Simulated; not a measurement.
How long does r²SCAN take for Ti4W?

The system is a crystal of composition Ti4W. A run at the r²SCAN level (5 atoms, 12×12×12 k mesh) needed 4.3 min, on 1 thread of an Arm Neoverse V2. Every run below took under five minutes.

Cell: 5 atoms, space group R-3m, edges of 5.331 Å, angles of 50.9°, 16.86 Å³ per atom. Single points with forces and stress, computed with an electronic-structure code. Settings: no spin polarisation. Each one ran with 1 thread of an Arm Neoverse V2.

Method  Basis        k mesh    Gap (eV)  Pressure (GPa)  Largest force (eV/Å)  Wall time  Notes
PBE     PAW, 420 eV  6×6×6     none      0.1             0.017                 6.0 s
PBEsol  PAW, 420 eV  12×12×12  none      −5.2            0.094                 2.4 min    also bands on a path, DOS, Bader charges, populations and fields on a grid
r²SCAN  PAW, 500 eV  12×12×12  none      −1.4            0.162                 4.3 min    also bands on a path, DOS, Bader charges, populations and fields on a grid

No ratio to PBE is drawn for r²SCAN, since the runs differ in settings.

The r²SCAN run was launched with:
    dft run input.yaml --threads 1 --pin off --max-ram 3072MiB --backend cpu --events-out ev --progress --plain --runs-dir out

Times are wall-clock times, each measured once on a shared host, where other jobs can slow it. The times of the program are those of a development build of December 2026. Results belong to these settings; their convergence is not shown here.
